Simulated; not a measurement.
# ZrH4O4: results and run times by method

ZrH4O4 has 9 atoms, and is taken here with a charge of −1 and with spin multiplicity 2. A run at the PBE0-D4/def2-TZVPD level (236 basis functions) finished in 12 s, on 4 threads of an Arm Neoverse V1, building on an earlier run. Every run below took under a minute.

Neighbour distances: Zr–O 1.92 to 2.30 Å, O–O 1.48 Å, Zr–H 1.88 Å, O–H 0.97 to 0.98 Å. Single points, run with an electronic-structure code. Settings: def2-TZVPD (236 functions); unrestricted; no search from other starts; core potential; started from an earlier run. Each one ran with 4 threads of an Arm Neoverse V1.

| Method | Energy (hartree) | Wall time |
| --- | --- | --- |
| PBE-D4 | −350.29267 | 7.5 s |
| r²SCAN-D4 | −350.45431 | 29 s |
| PBE0-D4 | −350.23488 | 12 s |

No ratio to PBE-D4 is drawn for r²SCAN-D4 or PBE0-D4, because of a start from an earlier run. The highest filled level lies above zero in at least one run, where the extra charge is then held only by the finite basis.

The PBE0-D4 run was launched with `dft run in.yaml --threads 4 --pin off --events-out ev --progress --plain --max-ram 3916MiB`.

Each time is the wall time of a single run on a shared host, where other jobs can slow it. The times of the program are those of a development build of December 2026. The results hold for the settings shown, and need not be converged.
